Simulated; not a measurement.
# The cost of calculations on BaZrO3

The system is a crystal of composition BaZrO3. A run at the r²SCAN level (10 atoms, 6×6×4 k mesh) took 71 s, on 1 thread of an Intel Xeon at 2.7 GHz. Every run below took under five minutes.

Starting cell: 10 atoms, space group P-3, edges of 5.314, 5.314 and 8.118 Å, angles of 90°, 90° and 120°, 19.86 Å³ per atom. Relaxation of cell and atoms, run with an electronic-structure code. Settings: plane waves to 420 eV with PAW; a 3×3×2 k mesh; no spin polarisation. PBE took 1.9 min on 1 thread of an Intel Xeon at 2.7 GHz. Result: relaxed volume 24.01 Å³/atom, gap 2.19 eV.

Another cell: 10 atoms, space group P-31m, edges of 5.726, 5.726 and 10.508 Å, angles of 90°, 90° and 120°, 29.84 Å³ per atom. Single point with forces and stress, run with an electronic-structure code. Settings: plane waves to 500 eV with PAW; a 6×6×4 k mesh; no spin polarisation. r²SCAN took 71 s on 1 thread of an Intel Xeon at 2.7 GHz. Result: gap 2.42 eV, pressure −0.9 GPa, largest force 0.221 eV/Å.

The r²SCAN run was launched with `dft run input.yaml --threads 1 --pin off --max-ram 2560MiB --backend cpu --events-out ev --progress --plain --runs-dir out`.

Times are wall-clock times, each measured once on a host shared with other jobs, which makes it rough. The program was a development build of December 2026, and later builds may differ in speed. Gaps are read on the k mesh, which can miss the band edges. The results hold for the settings shown, and need not be converged.
